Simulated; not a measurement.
# What PBE and RPA@PBE cost for NH4SBr

NH4SBr (SMILES Br.NS) has 7 atoms, and is taken here as neutral and with spin multiplicity 1. A run at the RPA@PBE/def2-TZVP level (140 basis functions) needed 9.9 s, on 1 thread of an Intel Xeon at 2.5 GHz (Skylake/Cascade Lake). Every run below took under a minute.

Neighbour distances: N–S 1.72 Å, Br–H 1.40 Å, S–H 1.34 Å, N–H 1.01 Å. No bond of normal length joins HBr and NH3S, which come within 1.95 Å. Single points, run with an electronic-structure code. Settings: def2-TZVP (140 functions). Each one ran with 1 thread of an Intel Xeon at 2.5 GHz (Skylake/Cascade Lake).

| Method | Energy (hartree) | Correlation energy (hartree) | Wall time | Notes |
| --- | --- | --- | --- | --- |
| PBE-D4 | −3028.88868 | – | 5.1 s |  |
| SVWN5 | −3024.12624 | – | 3.9 s |  |
| HF | −3026.72620 | – | 4.8 s |  |
| B3LYP-D4 | −3029.57010 | – | 8.7 s |  |
| PBE0-D3(BJ)-ATM | −3029.01356 | – | 7.2 s |  |
| revPBE0-D4 | −3029.25851 | – | 6.9 s |  |
| RPA@PBE | −3027.76695 | −1.08052 | 9.9 s | 15 frozen orbitals |

With matching settings and hardware, PBE0-D3(BJ)-ATM took about 1.4 times as long as PBE-D4, and RPA@PBE about 1.9 times.

The RPA@PBE run was launched with `dft run in.yaml --threads 1 --pin off --max-ram 2610MiB --events-out events.jsonl --progress --plain --runs-dir runs`.

Times are wall-clock times, each measured once on a host shared with other jobs, which makes it rough. The times of the program are those of a development build of December 2026. Unless noted, its times include a search for a lower state from other starts. The results hold for the settings shown, and need not be converged.
